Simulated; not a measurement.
ZnS: results and run times by method

ZnS has 2 atoms, and is taken here as neutral and with spin multiplicity 3, which need not be its ground state. A run at the CCSDT(Q)/def2-TZVPP level (106 basis functions) needed 3.4 min, on one NVIDIA H100 GPU and 2 threads of an AMD EPYC 7R13 (Zen 3).

Neighbour distances: Zn–S 2.06 Å. Single points, run with an electronic-structure code. Settings: unrestricted.

Method    Basis                       Energy (hartree)  Correlation energy (hartree)  Wall time  Hardware                                            Notes
PBE       def2-TZVPP (106 functions)  −2177.10552       –                             9.5 s      1 × NVIDIA H100 + 2 threads, AMD EPYC 7R13 (Zen 3)
B97M-V    def2-TZVPP (106 functions)  −2177.07918       –                             15 s       1 × NVIDIA H100 + 2 threads, AMD EPYC 7R13 (Zen 3)
r²SCAN    def2-TZVPP (106 functions)  −2177.50385       –                             11 s       1 × NVIDIA H100 + 2 threads, AMD EPYC 7R13 (Zen 3)
HF        def2-TZVPP (106 functions)  −2175.32515       –                             3.4 s      1 thread, AMD EPYC 7R13 (Zen 3)
B3LYP     def2-TZVPP (106 functions)  −2177.61159       –                             11 s       1 × NVIDIA H100 + 2 threads, AMD EPYC 7R13 (Zen 3)
PBE0      def2-TZVPP (106 functions)  −2177.15606       –                             11 s       1 × NVIDIA H100 + 2 threads, AMD EPYC 7R13 (Zen 3)
ωB97M-V   def2-TZVPP (106 functions)  −2177.42296       –                             11 s       1 × NVIDIA H100 + 2 threads, AMD EPYC 7R13 (Zen 3)
B2PLYP    def2-TZVPP (106 functions)  −2177.13681       –                             9.5 s      1 × NVIDIA H100 + 2 threads, AMD EPYC 7R13 (Zen 3)  14 frozen orbitals
RPA@PBE   def2-TZVPP (106 functions)  −2176.13814       −0.86631                      11 s       1 × NVIDIA H100 + 2 threads, AMD EPYC 7R13 (Zen 3)  14 frozen orbitals
CCSD(T)   def2-TZVPP (106 functions)  −2175.94345       −0.61829                      12 s       1 × NVIDIA H100 + 2 threads, AMD EPYC 7R13 (Zen 3)  14 frozen orbitals
CCSD(T)   def2-QZVPP (170 functions)  −2176.04609       −0.66775                      12 s       1 × NVIDIA H100 + 2 threads, AMD EPYC 7R13 (Zen 3)  14 frozen orbitals
CCSDT(Q)  def2-TZVPP (106 functions)  −2175.94381       −0.61864                      3.4 min    1 × NVIDIA H100 + 2 threads, AMD EPYC 7R13 (Zen 3)  14 frozen orbitals

No ratio to PBE/def2-TZVPP is drawn for the higher levels, because of different settings or searches for a lower state. CCSDT(Q)/def2-TZVPP lies 0.36 millihartree below CCSD(T)/def2-TZVPP.

The CCSDT(Q)/def2-TZVPP run was launched with:
    dft run in.yaml --threads 2 --pin off --events-out ev --progress --plain --max-ram 24576MiB --backend cuda --devices 0, --max-vram 18GiB

Each time is the wall time of a single run on a shared host, where other jobs can slow it. Other jobs may have used the GPU too. The program was a development build of December 2026, and later builds may differ in speed. Unless noted, its times include a search for a lower state from other starts. Results belong to these settings; their convergence is not shown here.
